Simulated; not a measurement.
Timings for CH2NaO2: PBE, CCSD(T) and more

CH2NaO2 has 6 atoms, and is taken here with a charge of +1 and with spin multiplicity 1. A run at the CCSD(T)/def2-TZVPPD level (186 basis functions) needed 66 s, on 2 threads of an Arm Neoverse V1.

Neighbour distances: Na–O 2.15 Å, C–O 1.22 to 1.30 Å, O–H 0.97 Å, C–H 1.10 Å. Single points, computed with an electronic-structure code. Each one ran with 2 threads of an Arm Neoverse V1.

Method     Basis                        Energy (hartree)  Correlation energy (hartree)  HOMO–LUMO gap (eV)  Wall time  Notes
PBE-D4     def2-TZVPPD (186 functions)  −351.65723        –                             –                   2.3 s
revPBE-D4  def2-TZVPPD (186 functions)  −351.88655        –                             –                   2.3 s
B97M-V     def2-TZVPPD (186 functions)  −351.88980        –                             –                   9.5 s
r²SCAN-D4  def2-TZVPPD (186 functions)  −351.85266        –                             –                   4.3 s
HF         STO-3G (26 functions)        −346.05143        –                             –                   0.10 s
B3LYP-D4   def2-TZVPPD (186 functions)  −351.99206        –                             –                   3.3 s
PBE0-D4    def2-TZVPPD (186 functions)  −351.66997        –                             8.34                2.6 s
ωB97M-V    def2-TZVPPD (186 functions)  −351.90402        –                             –                   9.5 s
B2PLYP     def2-TZVPPD (186 functions)  −351.78116        –                             –                   5.5 s      4 frozen orbitals
MP2        def2-QZVPPD (319 functions)  −351.43778        −0.85621                      –                   13 s       4 frozen orbitals
CCSD(T)    def2-TZVPPD (186 functions)  −351.39177        −0.82472                      –                   66 s       4 frozen orbitals

On like hardware and at like settings, ωB97M-V/def2-TZVPPD took about 4.2 times as long as PBE-D4/def2-TZVPPD, B2PLYP/def2-TZVPPD about 2.4 times and CCSD(T)/def2-TZVPPD about 29 times. No ratio to PBE-D4/def2-TZVPPD is drawn for MP2/def2-QZVPPD, since the runs differ in settings.

The CCSD(T)/def2-TZVPPD run was launched with:
    dft run in.yaml --threads 2 --pin off --events-out ev --progress --plain --max-ram 5222MiB

Each time is the wall time of a single run on a shared host, where other jobs can slow it. The times of the program are those of a development build of December 2026. Unless noted, its times include a search for a lower state from other starts. The results hold for the settings shown, and need not be converged.
